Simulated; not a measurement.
# What PBE and HSE06 cost for Al14CN16

The system is a supercell of composition Al14CN16 with a charge of −2 per cell. A run at the HSE06 level (31 atoms, 1×1×1 shifted k mesh) needed 14 s, on 8 threads of an Intel Xeon Platinum 8259CL (Cascade Lake), building on an earlier run. Every run below took under a minute.

Cell: 31 atoms, edges of 6.260, 6.260 and 10.035 Å, angles of 90°, 90° and 120°, 10.98 Å³ per atom. Single points with forces, computed with an electronic-structure code. Settings: a 1×1×1 shifted k mesh; no spin polarisation. Each run used 8 threads of an Intel Xeon Platinum 8259CL (Cascade Lake).

| Method | Basis | Gap (eV) | Largest force (eV/Å) | Wall time | Notes |
| --- | --- | --- | --- | --- | --- |
| PBE | PAW (an earlier set), 550 eV | 2.49 | 0.027 | 3.4 s |  |
| r²SCAN | PAW (an earlier set), 500 eV | 2.88 | 0.309 | 4.6 s |  |
| HSE06 | PAW (an earlier set), 420 eV | 3.85 | 0.599 | 14 s | started from an earlier run; also populations and analysis of states |

No ratio to PBE is drawn for r²SCAN or HSE06, since the runs differ in settings.

The HSE06 run was launched with `dft run input.yaml --threads 8 --pin off --max-ram 19783MiB --backend cpu --events-out ev --progress --plain --runs-dir out`.

Times are wall-clock times, each measured once on a shared host, where other jobs can slow it. The program was a development build of December 2026, and later builds may differ in speed. Gaps lie between the cell's highest filled and lowest empty level on the k mesh. The 1×1×1 mesh is coarse, and a denser one would cost more. The results hold for the settings shown, and need not be converged.
